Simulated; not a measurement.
# CBrCuO: results and run times by method

CBrCuO has 4 atoms, and is taken here as neutral and with spin multiplicity 1. A run at the CCSD(T)/def2-TZVP level (155 basis functions) finished in 17 s, on 2 threads of an Arm Neoverse V2. Every run below took under a minute.

Neighbour distances: Cu–Br 2.19 Å, Cu–O 1.88 Å, C–O 1.15 Å. Single points, computed with an electronic-structure code. Each one ran with 2 threads of an Arm Neoverse V2.

| Method | Basis | Energy (hartree) | Correlation energy (hartree) | HOMO–LUMO gap (eV) | Dipole (D) | Wall time | Notes |
| --- | --- | --- | --- | --- | --- | --- | --- |
| PBE0 | def2-TZVPD (182 functions) | −4327.42623 | – | 4.44 | 5.97 | 6.9 s | also forces |
| CCSD(T) | def2-TZVP (155 functions) | −4325.45444 | −1.26592 | – | – | 17 s | 16 frozen orbitals |

No cost ratio is given, since the runs differ in settings.

The CCSD(T)/def2-TZVP run was launched with `dft run input.yaml --threads 2 --pin off --max-ram 4350MiB --events-out events.jsonl --progress --plain --runs-dir runs`.

Times are wall-clock times, each measured once on a host shared with other jobs, which makes it rough. The program was a development build of December 2026, and later builds may differ in speed. Unless noted, its times include a search for a lower state from other starts. Results belong to these settings; their convergence is not shown here.
